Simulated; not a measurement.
# C2H4ClGa at 4 levels of theory: results, times and hardware

C2H4ClGa has 8 atoms, and is taken here as neutral and with spin multiplicity 1. A run at the CCSD(T)/def2-SVP level (98 basis functions) took 6.9 s, on 2 threads of an Arm Neoverse V1.

Neighbour distances include: Ga–Cl 2.66 Å, Ga–C 2.09 Å, C–Cl 1.89 Å, C–C 1.51 Å. Single points, computed with an electronic-structure code. Each run used 2 threads of an Arm Neoverse V1.

| Method | Basis | Energy (hartree) | Correlation energy (hartree) | HOMO–LUMO gap (eV) | Dipole (D) | Wall time | Notes |
| --- | --- | --- | --- | --- | --- | --- | --- |
| PBE0 | def2-TZVPD (210 functions) | −2463.20089 | – | 4.50 | 1.95 | 7.8 s | also forces |
| MP2 | def2-TZVPP (208 functions) | −2461.57845 | −0.74154 | – | – | 5.1 s | 16 frozen orbitals |
| CCSD(T) | def2-SVP (98 functions) | −2461.01095 | −0.66670 | – | – | 6.9 s | 16 frozen orbitals |

No ratio to PBE0/def2-TZVPD is drawn for MP2/def2-TZVPP or CCSD(T)/def2-SVP, since the runs differ in settings.

Another geometry was used too. Neighbour distances include: Ga–Cl 2.45 Å, Ga–C 2.20 Å, C–Cl 1.86 Å, C–C 1.52 Å. Single point, computed with an electronic-structure code. Settings: def2-SVP (98 functions); no search from other starts. r²SCAN-D4 took 2.0 s on 2 threads of an Arm Neoverse V1. Result: energy −2463.11649 hartree.

The CCSD(T)/def2-SVP run was launched with `dft run input.yaml --threads 2 --pin off --max-ram 4350MiB --events-out events.jsonl --progress --plain --runs-dir runs`.

Each time is the wall time of a single run on a shared host, where other jobs can slow it. The program was a development build of December 2026, and later builds may differ in speed. Unless noted, its times include a search for a lower state from other starts. The results hold for the settings shown, and need not be converged.
